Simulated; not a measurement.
# How long does CCSD(T) take for LiSi2NH4?

LiSi2NH4 has 8 atoms, and is taken here as neutral and with spin multiplicity 1. A run at the CCSD(T)/def2-TZVPP level (190 basis functions) needed 40 s, on 2 threads of an Arm Neoverse V2. Every run below took under a minute.

Neighbour distances: Si–N 1.67 to 1.71 Å, Li–Si 2.39 Å, Li–N 1.83 Å, Si–H 1.49 to 1.53 Å. Single points, computed with an electronic-structure code. Settings: def2-TZVPP (190 functions). Each one ran with 2 threads of an Arm Neoverse V2.

| Method | Energy (hartree) | Correlation energy (hartree) | HOMO–LUMO gap (eV) | Wall time | Notes |
| --- | --- | --- | --- | --- | --- |
| PBE-D4 | −643.34075 | – | – | 2.4 s |  |
| r²SCAN-D4 | −643.63971 | – | – | 4.0 s |  |
| B3LYP-D4 | −643.79642 | – | – | 2.8 s |  |
| PBE0-D4 | −643.40213 | – | 4.54 | 3.1 s |  |
| ωB97M-V | −643.65774 | – | – | 11 s |  |
| CCSD(T) | −642.71305 | −0.54896 | – | 40 s | 11 frozen orbitals |

With matching settings and hardware, r²SCAN-D4 took about 1.7 times as long as PBE-D4, ωB97M-V about 4.7 times and CCSD(T) about 17 times.

The CCSD(T) run was launched with `dft run in.yaml --threads 2 --pin off --events-out ev --progress --plain --max-ram 4352MiB`.

Each time is the wall time of a single run on a host shared with other jobs, which makes it rough. The program was a development build of December 2026, and later builds may differ in speed. Unless noted, its times include a search for a lower state from other starts. Results belong to these settings; their convergence is not shown here.
